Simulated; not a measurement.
# Timings for Nb3SnS6: PBE and r²SCAN

The system is a crystal of composition Nb3SnS6. A run at the r²SCAN level (20 atoms, 7×7×3 k mesh) took 2.1 min, on 1 thread of an Intel Xeon Platinum 8488C (Sapphire Rapids). Every run below took under five minutes.

Cell: 20 atoms, space group P6_322, edges of 5.850, 5.850 and 14.453 Å, angles of 90°, 90° and 120°, 21.42 Å³ per atom. Single points with forces, stress and populations, computed with an electronic-structure code.

| Method | Basis | k mesh | Gap (eV) | Pressure (GPa) | Largest force (eV/Å) | Wall time | Hardware | Notes |
| --- | --- | --- | --- | --- | --- | --- | --- | --- |
| PBE | PAW, 420 eV | 3×3×2 | none | −0.1 | 0.065 | 67 s | 4 threads, Intel Xeon at 2.5 GHz (Skylake/Cascade Lake) | spin-polarised |
| r²SCAN | PAW, 500 eV | 7×7×3 | none | −1.1 | 0.160 | 2.1 min | 1 thread, Intel Xeon Platinum 8488C (Sapphire Rapids) | no spin polarisation; also field gradients |

No cost ratio is given, since the runs differ in hardware and settings.

The r²SCAN run was launched with `dft run input.yaml --threads 1 --pin off --max-ram 2560MiB --backend cpu --events-out ev --progress --plain --runs-dir out`.

Each time is the wall time of a single run on a host shared with other jobs, which makes it rough. The program was a development build of December 2026, and later builds may differ in speed. The results hold for the settings shown, and need not be converged.
